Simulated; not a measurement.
# The cost of calculations on Si15C16H

The system is a supercell of composition Si15C16H. A run at the HSE06 level (32 atoms, 1×1×1 shifted k mesh) needed 35 s, on one NVIDIA H100 GPU and 2 threads of an AMD EPYC 7R13 (Zen 3), building on an earlier run. Every run below took under a minute.

Cell: 32 atoms, edges of 7.586 Å, angles of 109.5°, 10.50 Å³ per atom. Single points with forces, computed with an electronic-structure code. Settings: a 1×1×1 shifted k mesh; spin-polarised; total moment held. Each one ran with one NVIDIA H100 GPU and 2 threads of an AMD EPYC 7R13 (Zen 3).
- PBE (plane waves to 550 eV with PAW (an earlier set)): 6.8 s; gap 0.56 eV, largest force 0.009 eV/Å, net moment 1.00 μB
- r²SCAN (plane waves to 500 eV with PAW (an earlier set)): 9.5 s; gap 1.22 eV, largest force 0.152 eV/Å, net moment 1.00 μB
- HSE06 (plane waves to 420 eV with PAW (an earlier set); started from an earlier run; also populations, field gradients and analysis of states): 35 s; largest force 0.241 eV/Å

No ratio to PBE is drawn for r²SCAN or HSE06, since the runs differ in settings. At one k point in this cell, the results of HSE06 may be off.

Times are wall-clock times, each measured once on a host shared with other jobs, which makes it rough. Other jobs may have used the GPU too. The times of the program are those of a development build of December 2026. With spin, its times can include a search for a lower state. Gaps lie between the cell's highest filled and lowest empty level on the k mesh. The 1×1×1 mesh is coarse, and a denser one would cost more. The results hold for the settings shown, and need not be converged.
